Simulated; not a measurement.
What PBEsol and r²SCAN cost for Ba5Sr3Ti8O24

The system is a periodic cell of composition Ba5Sr3Ti8O24. A run at the r²SCAN level (40 atoms, 1×1×1 shifted k mesh) finished in 41 s, on 2 threads of an AMD EPYC 7R13 (Zen 3).

Starting cell: 40 atoms, edges of 7.881 Å, angles of 90°, 12.24 Å³ per atom. Relaxation of the atoms and part of the cell, run with an electronic-structure code. Further output: populations. Settings: plane waves to 420 eV with PAW; a 1×1×1 shifted k mesh; no spin polarisation; symmetry off. PBEsol took 44 s on one NVIDIA H100 GPU and 2 threads of an AMD EPYC 7R13 (Zen 3). Result: relaxed volume 12.36 Å³/atom, gap 2.89 eV.

Another cell: 40 atoms, space group R3m, edges of 7.907 Å, angles of 90°, 12.36 Å³ per atom. Single point with forces, populations and analysis of states, run with an electronic-structure code. Settings: plane waves to 500 eV with PAW; a 1×1×1 shifted k mesh; no spin polarisation; symmetry off. r²SCAN took 41 s on 2 threads of an AMD EPYC 7R13 (Zen 3). Result: gap 3.29 eV, largest force 0.061 eV/Å.

The r²SCAN run was launched with:
    dft run in.yaml --threads 2 --pin off --max-ram 30400MiB --runs-dir r --events-out ev --progress --plain

Times are wall-clock times, each measured once on a shared host, where other jobs can slow it. Other jobs may have used the GPU too. The times of the program are those of a development build of December 2026. Gaps are read on the k mesh, which can miss the band edges. The 1×1×1 mesh is coarse, and a denser one would cost more. The results hold for the settings shown, and need not be converged.
